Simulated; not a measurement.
Timings for BH2O2F3: PBE, CCSD(T) and more

BH2O2F3 has 8 atoms, and is taken here as neutral and with spin multiplicity 1. A run at the CCSD(T)/def2-TZVPP level (214 basis functions) finished in 2.7 min, on 4 threads of an Intel Xeon at 2.5 GHz.

Neighbour distances include: O–O 1.42 Å, B–F 1.31 Å, B–O 1.37 Å, F–H 0.93 Å. No bond of normal length joins BHO2F2 and HF, which come within 1.77 Å. The geometry need not be a minimum. Single points, computed with an electronic-structure code. Each run used 4 threads of an Intel Xeon at 2.5 GHz.

Method     Basis                       Energy (hartree)  Correlation energy (hartree)  HOMO–LUMO gap (eV)  Wall time  Notes
BLYP-D4    def2-TZVPP (214 functions)  −476.28846        –                             –                   2.7 s
PBE-D4     def2-TZVPP (214 functions)  −475.85496        –                             –                   2.6 s
B97M-V     def2-TZVPP (214 functions)  −476.17926        –                             –                   7.0 s
r²SCAN-D4  def2-TZVPP (214 functions)  −476.11613        –                             –                   3.9 s
HF         STO-3G (32 functions)       −467.40311        –                             –                   0.30 s
B3LYP-D4   def2-TZVPP (214 functions)  −476.33788        –                             –                   3.8 s
PBE0-D4    def2-TZVPP (214 functions)  −475.84898        –                             8.67                3.4 s
ωB97M-V    def2-TZVPP (214 functions)  −476.20426        –                             –                   10 s
B2PLYP     def2-TZVPP (214 functions)  −476.05344        –                             –                   8.0 s      6 frozen orbitals
MP2        def2-QZVPP (402 functions)  −475.65578        −1.45501                      –                   29 s       6 frozen orbitals
RPA@PBE    def2-TZVPP (214 functions)  −476.10790        −2.00109                      –                   6.0 s      6 frozen orbitals
CCSD(T)    def2-TZVPP (214 functions)  −475.56555        −1.38621                      –                   2.7 min    6 frozen orbitals

On like hardware and at like settings, B2PLYP/def2-TZVPP took about 3.1 times as long as PBE-D4/def2-TZVPP, RPA@PBE/def2-TZVPP about 2.4 times and CCSD(T)/def2-TZVPP about 64 times. No ratio to PBE-D4/def2-TZVPP is drawn for MP2/def2-QZVPP, since the runs differ in settings.

The CCSD(T)/def2-TZVPP run was launched with:
    dft run in.yaml --threads 4 --pin off --events-out ev --progress --plain --max-ram 9574MiB

Each time is the wall time of a single run on a host shared with other jobs, which makes it rough. The program was a development build of December 2026, and later builds may differ in speed. Unless noted, its times include a search for a lower state from other starts. The results hold for the settings shown, and need not be converged.
